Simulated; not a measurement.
# Timings for CH4F2O2Si: HF and PBE0-DH

CH4F2O2Si (SMILES OC(F)(F)O[SiH3]) has 10 atoms, and is taken here as neutral and with spin multiplicity 3, which need not be its ground state. A run at the PBE0-DH/def2-SVPD level (168 basis functions) took 37 s, on 4 threads of an Arm Neoverse V1.

Neighbour distances include: Si–O 1.67 Å, C–F 1.35 to 1.36 Å, C–O 1.33 to 1.36 Å, Si–H 1.48 Å. Single points with forces, run with an electronic-structure code. Settings: unrestricted. Each one ran with 4 threads of an Arm Neoverse V1.

| Method | Basis | Energy (hartree) | Dipole (D) | Wall time | Notes |
| --- | --- | --- | --- | --- | --- |
| HF | aug-cc-pVDZ (178 functions) | −677.54013 | 2.75 | 33 s |  |
| PBE0-DH | def2-SVPD (168 functions) | −678.96738 | – | 37 s | 10 frozen orbitals; density fitting |

No cost ratio is given, since the runs differ in settings.

The PBE0-DH/def2-SVPD run was launched with `dft run in.yaml --threads 4 --pin off --events-out ev --progress --plain --max-ram 10444MiB`.

Times are wall-clock times, each measured once on a shared host, where other jobs can slow it. The program was a development build of December 2026, and later builds may differ in speed. Unless noted, its times include a search for a lower state from other starts. Results belong to these settings; their convergence is not shown here.
